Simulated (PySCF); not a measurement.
# The cost of calculations on C5H7

C5H7 (SMILES [CH2-]C1(C)C=C1) has 12 atoms, and is taken here with a charge of −1 and with spin multiplicity 1. An NMR calculation at the PBE0/pcSseg-1 level (120 basis functions) finished in 6.9 s in PySCF, on 1 thread of an Arm Neoverse V1.

Neighbour distances: C–C 1.35 to 1.53 Å, C–H 1.09 to 1.11 Å. NMR calculation, run with PySCF 2.14.0 (with in-house routines). Settings: pcSseg-1 (120 functions); density fitting. PBE0 took 6.9 s on 1 thread of an Arm Neoverse V1. Result: mean C shielding 104.9 ppm, mean H shielding 28.63 ppm, HOMO–LUMO gap 3.84 eV.

The geometry is the same as above. Single point, computed with PySCF 2.14.0 (with in-house routines). Settings: ma-def2-TZVP (217 functions); density fitting. ωB97X-D3(BJ) took 10 s on 1 thread of an Arm Neoverse V1. Result: energy −194.76425 hartree, HOMO–LUMO gap 5.39 eV.

Each time is the wall time of a single run on a shared host, where other jobs can slow it. The results hold for the settings shown, and need not be converged.
